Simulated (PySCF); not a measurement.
# Timings for C4H12BO2: ωB97X and PBE0

C4H12BO2 (SMILES CC(C)C[BH-](O)O) has 19 atoms, and is taken here with a charge of −1 and with spin multiplicity 1. An NMR calculation at the PBE0/pcSseg-1 level (179 basis functions) needed 39 s in PySCF, on 1 thread of an AMD EPYC 7R43 (Zen 3). Every run below took under a minute.

Neighbour distances include: B–O 1.49 to 1.50 Å, C–C 1.53 Å, B–C 1.64 Å, O–H 0.96 Å. NMR calculation, computed with PySCF 2.14.0 (with in-house routines). Settings: pcSseg-1 (179 functions); density fitting. PBE0 took 39 s on 1 thread of an AMD EPYC 7R43 (Zen 3). Result: mean C shielding 151.3 ppm, mean H shielding 30.80 ppm, HOMO–LUMO gap 6.55 eV.

The geometry is the same as above. Single point, run with PySCF 2.14.0 (with in-house routines). Settings: ma-def2-SVP (186 functions); density fitting; continuum solvent, dichloromethane. ωB97X-D3(BJ) took 19 s on 1 thread of an AMD EPYC 7R43 (Zen 3). Result: energy −335.06780 hartree, HOMO–LUMO gap 9.94 eV.

Times are wall-clock times, each measured once on a host shared with other jobs, which makes it rough. The results hold for the settings shown, and need not be converged.
